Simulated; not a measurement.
# Timings for AlSiNHCl: r²SCAN and CCSD(T)

AlSiNHCl has 5 atoms, and is taken here as neutral and with spin multiplicity 3, which need not be its ground state. A run at the CCSD(T)/def2-TZVP level (148 basis functions) needed 24 s, on 2 threads of an Intel Xeon 6975P-C (Granite Rapids). Every run below took under a minute.

Neighbour distances include: Al–Cl 2.15 Å, Al–Si 2.84 Å, Si–N 1.70 Å, Al–N 1.86 Å. Single point, run with an electronic-structure code. Settings: def2-TZVP (148 functions); unrestricted. CCSD(T) (16 frozen orbitals) took 24 s on 2 threads of an Intel Xeon 6975P-C (Granite Rapids). Result: energy −1046.07019 hartree, correlation energy −0.58269 hartree.

Another geometry was used too. Neighbour distances include: Al–Cl 2.05 Å, Al–Si 2.38 Å, Si–N 1.72 Å, Al–N 1.91 Å. Single point, computed with an electronic-structure code. Settings: def2-SVP (73 functions); unrestricted; no search from other starts. r²SCAN-D4 took 1.7 s on 2 threads of an Intel Xeon 6975P-C (Granite Rapids). Result: energy −1047.00249 hartree.

The CCSD(T)/def2-TZVP run was launched with `dft run input.yaml --threads 2 --pin off --max-ram 4350MiB --events-out events.jsonl --progress --plain --runs-dir runs`.

Times are wall-clock times, each measured once on a host shared with other jobs, which makes it rough. The times of the program are those of a development build of December 2026. Unless noted, its times include a search for a lower state from other starts. Results belong to these settings; their convergence is not shown here.
